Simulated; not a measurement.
# The cost of calculations on C18N12

C18N12 (SMILES N#Cc1nc2c3nc(C#N)c(C#N)nc3c3nc(C#N)c(C#N)nc3c2nc1C#N) has 30 atoms, and is taken here as neutral and with spin multiplicity 3, which need not be its ground state. A run at the PBE0-D4/def2-TZVP level (930 basis functions) needed 13 s, on one NVIDIA H100 GPU and 4 threads of an AMD EPYC 7R13 (Zen 3).

Neighbour distances: C–N 1.16 to 1.34 Å, C–C 1.42 to 1.46 Å. Single points, run with an electronic-structure code. Settings: def2-TZVP (930 functions); unrestricted; no search from other starts; density fitting. Hardware for each run: one NVIDIA H100 GPU and 4 threads of an AMD EPYC 7R13 (Zen 3).
- PBE-D4 (started from an earlier run): 14 s; energy −1341.71182 hartree
- PBE0-D4: 13 s; energy −1341.65582 hartree

No cost ratio is given, since the runs differ in settings.

The PBE0-D4 run was launched with `dft run in.yaml --threads 4 --pin off --events-out ev --progress --plain --max-ram 46080MiB --backend cuda --devices 0, --max-vram 37GiB`.

Each time is the wall time of a single run on a host shared with other jobs, which makes it rough. Other jobs may have used the GPU too. The program was a development build of December 2026, and later builds may differ in speed. Results belong to these settings; their convergence is not shown here.
